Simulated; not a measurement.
# Li9N3 at 8 levels of theory: results, times and hardware

Li9N3 has 12 atoms, and is taken here as neutral and with spin multiplicity 1. A run at the CCSD(T)/def2-TZVP level (219 basis functions) took 7.8 min, on 4 threads of an Arm Neoverse V2, building on an earlier run.

Neighbour distances: N–N 1.13 Å, Li–N 1.86 to 2.10 Å, Li–Li 2.46 to 3.14 Å. Single points, run with an electronic-structure code. Settings: def2-TZVP (219 functions); no search from other starts; started from an earlier run. Hardware for each run: 4 threads of an Arm Neoverse V2.

| Method | Energy (hartree) | Correlation energy (hartree) | HOMO–LUMO gap (eV) | Dipole (D) | Wall time | Notes |
| --- | --- | --- | --- | --- | --- | --- |
| PBE-D4 | −231.73599 | – | 0.70 | – | 2.6 s |  |
| r²SCAN-D4 | −231.97062 | – | 0.78 | – | 6.0 s |  |
| CAM-B3LYP-D4 | −231.90181 | – | 2.68 | – | 4.8 s |  |
| PBE0-D4 | −231.74625 | – | 1.55 | 1.03 | 5.5 s | also forces |
| r²SCANh-D4 | −231.95111 | – | 1.12 | – | 6.5 s |  |
| B2PLYP | −231.92353 | – | – | – | 6.0 s | 3 frozen orbitals |
| RPA@PBE | −232.20898 | −1.76844 | – | – | 7.0 s | 3 frozen orbitals |
| CCSD(T) | −231.62746 | −1.11314 | – | – | 7.8 min | 3 frozen orbitals |

No ratio to PBE-D4 is drawn for the higher levels, because of different settings or a start from an earlier run.

The CCSD(T) run was launched with `dft run in.yaml --threads 4 --pin off --events-out ev --progress --plain --max-ram 4787MiB`.

Each time is the wall time of a single run on a host shared with other jobs, which makes it rough. The times of the program are those of a development build of December 2026. Results belong to these settings; their convergence is not shown here.
